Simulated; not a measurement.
Li15Nb17O48 at 2 levels of theory: results, times and hardware

The system is a supercell of composition Li15Nb17O48 with a charge of +1 per cell. A run at the r²SCAN level (80 atoms, 1×1×1 k mesh) finished in 40 s, on 8 threads of an Arm Neoverse V2. Every run below took under a minute.

Cell: 80 atoms, edges of 11.101 Å, angles of 55.7°, 10.90 Å³ per atom. Single points with forces, run with an electronic-structure code. Settings: a 1×1×1 k mesh; spin-polarised; total moment held. Hardware for each run: 8 threads of an Arm Neoverse V2.

Method  Basis                         Gap (eV)  Largest force (eV/Å)  Net moment (μB)  Wall time  Notes
PBE     PAW (an earlier set), 420 eV  0.24      0.022                 1.00             5.5 s      started from an earlier run
r²SCAN  PAW (an earlier set), 500 eV  0.35      0.214                 1.00             40 s

No ratio is drawn from the two times, since the runs differ in settings.

The r²SCAN run was launched with:
    dft run input.yaml --threads 8 --pin off --max-ram 18841MiB --backend cpu --events-out ev --progress --plain --runs-dir out

Times are wall-clock times, each measured once on a host shared with other jobs, which makes it rough. The times of the program are those of a development build of December 2026. With spin, its times can include a search for a lower state. Gaps lie between the cell's highest filled and lowest empty level on the k mesh. The 1×1×1 mesh is coarse, and a denser one would cost more. Results belong to these settings; their convergence is not shown here.
